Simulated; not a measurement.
# Timings for C7H9B: HF and r²SCAN

C7H9B (SMILES C=CC1=CBC=C1C) has 17 atoms, and is taken here as neutral and with spin multiplicity 1. A run at the r²SCAN-D4/def2-SVP level (157 basis functions) needed 13 s, on 2 threads of an AMD EPYC (Zen 3).

Neighbour distances: C–C 1.33 to 1.51 Å, B–C 1.56 Å, C–H 1.08 to 1.09 Å, B–H 1.17 Å. Single points, computed with an electronic-structure code. Hardware for each run: 2 threads of an AMD EPYC (Zen 3).

| Method | Basis | Energy (hartree) | HOMO–LUMO gap (eV) | Wall time | Notes |
| --- | --- | --- | --- | --- | --- |
| r²SCAN-D4 | def2-SVP (157 functions) | −296.53094 | 1.77 | 13 s | no search from other starts |
| HF | STO-3G (49 functions) | −291.34492 | – | 2.8 s |  |

No ratio is drawn from the two times, since the runs differ in settings.

The r²SCAN-D4/def2-SVP run was launched with `dft run input.yaml --threads 2 --pin off --max-ram 5220MiB --events-out events.jsonl --progress --plain --runs-dir runs`.

Times are wall-clock times, each measured once on a shared host, where other jobs can slow it. The program was a development build of December 2026, and later builds may differ in speed. Unless noted, its times include a search for a lower state from other starts. The results hold for the settings shown, and need not be converged.
